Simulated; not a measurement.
# C2H6BClO at 3 levels of theory: results, times and hardware

C2H6BClO (SMILES BC(Cl)OC) has 11 atoms, and is taken here as neutral and with spin multiplicity 1. A geometry optimisation at the CAM-B3LYP/6-31G level (61 basis functions) needed 1.8 min, on 1 thread of an Arm Neoverse V1. Every run below took under five minutes.

Neighbour distances at the start include: C–Cl 1.80 Å, C–O 1.42 to 1.44 Å, B–C 1.62 Å, C–H 1.08 to 1.15 Å. Geometry optimisations, run with an electronic-structure code.

| Method | Basis | Energy (hartree) | Dipole (D) | Wall time | Hardware | Notes |
| --- | --- | --- | --- | --- | --- | --- |
| PBE-D4 | def2-SVP (104 functions) | −639.37482 | 5.01 | 22 s | 4 threads, Intel Xeon Platinum 8581C (Emerald Rapids) |  |
| r²SCAN | STO-3G (35 functions) | −632.69759 | 5.08 | 54 s | 1 thread, Arm Neoverse V2 | no search from other starts |
| CAM-B3LYP | 6-31G (61 functions) | −639.89046 | 6.26 | 1.8 min | 1 thread, Arm Neoverse V1 |  |

No ratio to PBE-D4/def2-SVP is drawn for r²SCAN/STO-3G or CAM-B3LYP/6-31G, since the runs differ in hardware and settings.

The CAM-B3LYP/6-31G run was launched with `dft run input.yaml --threads 1 --pin off --max-ram 2048MiB --backend cpu --events-out ev --progress --plain --runs-dir out`.

Each time is the wall time of a single run on a host shared with other jobs, which makes it rough. The program was a development build of December 2026, and later builds may differ in speed. Unless noted, its times include a search for a lower state from other starts. Results belong to these settings; their convergence is not shown here.
